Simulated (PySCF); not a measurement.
# What PBE0 and B3LYP cost for C4H11AsGe

C4H11AsGe (SMILES C=[CH][GeH]([CH3])[AsH]C) has 17 atoms, and is taken here as neutral and with spin multiplicity 1. A TDDFT calculation at the B3LYP/def2-SVPD level (244 basis functions) took 34 s in PySCF, on 1 thread of an Intel Xeon 6975P-C (Granite Rapids).

Neighbour distances include: Ge–As 2.43 Å, C–As 1.98 Å, Ge–C 1.94 to 1.95 Å, C–C 1.34 Å. TDDFT calculation with polarisability, computed with PySCF 2.14.0 (with in-house routines). Settings: def2-SVPD (244 functions); density fitting; continuum solvent, dimethylsulfoxide. B3LYP (6 singlets) took 34 s on 1 thread of an Intel Xeon 6975P-C (Granite Rapids). Result: lowest singlet excitation 5.11 eV, HOMO–LUMO gap 5.87 eV.

The geometry is the same as above. NMR calculation, computed with PySCF 2.14.0 (with in-house routines). Settings: pcSseg-1 (205 functions); density fitting; continuum solvent, dimethylsulfoxide. PBE0 took 24 s on 1 thread of an Intel Xeon 6975P-C (Granite Rapids). Result: mean C shielding 112.6 ppm, mean H shielding 28.43 ppm, HOMO–LUMO gap 6.41 eV.

Times are wall-clock times, each measured once on a host shared with other jobs, which makes it rough. The results hold for the settings shown, and need not be converged.
